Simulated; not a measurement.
What PBE and CCSD(T) cost for C4Y

C4Y has 5 atoms, and is taken here with a charge of +1 and with spin multiplicity 1. A run at the CCSD(T)/def2-TZVPP level (180 basis functions) needed 37 s, on 4 threads of an Intel Xeon Platinum 8259CL (Cascade Lake), building on an earlier run. Every run below took under a minute.

Neighbour distances: Y–C 2.01 to 3.30 Å, C–C 1.29 to 1.30 Å. Single points, computed with an electronic-structure code. Settings: no search from other starts. Hardware for each run: 4 threads of an Intel Xeon Platinum 8259CL (Cascade Lake).

Method      Basis                       Energy (hartree)  Correlation energy (hartree)  HOMO–LUMO gap (eV)  Wall time  Notes
BLYP-D4     def2-TZVP (164 functions)   −190.26388        –                             0.59                2.2 s      core potential; started from an earlier run
PBE-D4      def2-TZVP (164 functions)   −190.13285        –                             0.74                2.5 s      core potential; started from an earlier run; also forces
r²SCAN-D4   def2-TZVP (164 functions)   −190.23624        –                             1.74                3.1 s      core potential; started from an earlier run
HF          STO-3G (47 functions)       −3446.58415       –                             6.48                0.45 s
LC-ωPBE     def2-TZVP (164 functions)   −190.13984        –                             6.47                2.9 s      core potential; started from an earlier run
PBE0-D4     def2-TZVP (164 functions)   −190.10251        –                             2.66                2.7 s      core potential; started from an earlier run
r²SCAN0-D4  def2-TZVP (164 functions)   −190.17050        –                             3.14                2.8 s      core potential; started from an earlier run
MP2         def2-TZVP (164 functions)   −189.72670        −0.79896                      –                   2.7 s      4 frozen orbitals; core potential; started from an earlier run
CCSD(T)     def2-TZVPP (180 functions)  −189.79110        −0.86252                      –                   37 s       4 frozen orbitals; core potential; started from an earlier run

No ratio to PBE-D4/def2-TZVP is drawn for the higher levels, since the runs differ in settings.

The CCSD(T)/def2-TZVPP run was launched with:
    dft run in.yaml --threads 4 --pin off --events-out ev --progress --plain --max-ram 4787MiB

Times are wall-clock times, each measured once on a shared host, where other jobs can slow it. The times of the program are those of a development build of December 2026. The results hold for the settings shown, and need not be converged.
